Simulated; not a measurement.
# What PBE and PBE0 cost for NaH8O4

NaH8O4 has 13 atoms, and is taken here with a charge of +1 and with spin multiplicity 1. A run at the PBE0-D4/def2-SVP level (111 basis functions) took 2.1 s, on 4 threads of an Intel Xeon at 2.5 GHz (Skylake/Cascade Lake). Every run below took under a minute.

Neighbour distances: Na–O 2.29 Å, O–H 0.96 Å. Single points, computed with an electronic-structure code. Each run used 4 threads of an Intel Xeon at 2.5 GHz (Skylake/Cascade Lake).

| Method | Basis | Energy (hartree) | Wall time | Notes |
| --- | --- | --- | --- | --- |
| LDA | def2-TZVPP | −464.98464 | 3.2 s |  |
| PBE-D4 | def2-TZVPP | −467.61976 | 4.9 s |  |
| r²SCAN-D4 | def2-TZVPP | −467.88180 | 7.3 s |  |
| B3LYP-D4 | def2-TZVPP | −468.09670 | 7.7 s |  |
| PBE0-D4 | def2-SVP (111 functions) | −467.20072 | 2.1 s |  |
| ωB97M-V | def2-TZVPP | −467.93737 | 17 s |  |
| B2PLYP | def2-TZVPP | −467.80108 | 12 s | 5 frozen orbitals |

On like hardware and at like settings, r²SCAN-D4/def2-TZVPP took about 1.5 times as long as PBE-D4/def2-TZVPP, ωB97M-V/def2-TZVPP about 3.5 times and B2PLYP/def2-TZVPP about 2.4 times. No ratio to PBE-D4/def2-TZVPP is drawn for PBE0-D4/def2-SVP, since the runs differ in settings.

The PBE0-D4/def2-SVP run was launched with `dft run input.yaml --threads 4 --pin off --max-ram 10240MiB --backend cpu --events-out ev --progress --plain --runs-dir out`.

Each time is the wall time of a single run on a host shared with other jobs, which makes it rough. The program was a development build of December 2026, and later builds may differ in speed. Unless noted, its times include a search for a lower state from other starts. The results hold for the settings shown, and need not be converged.
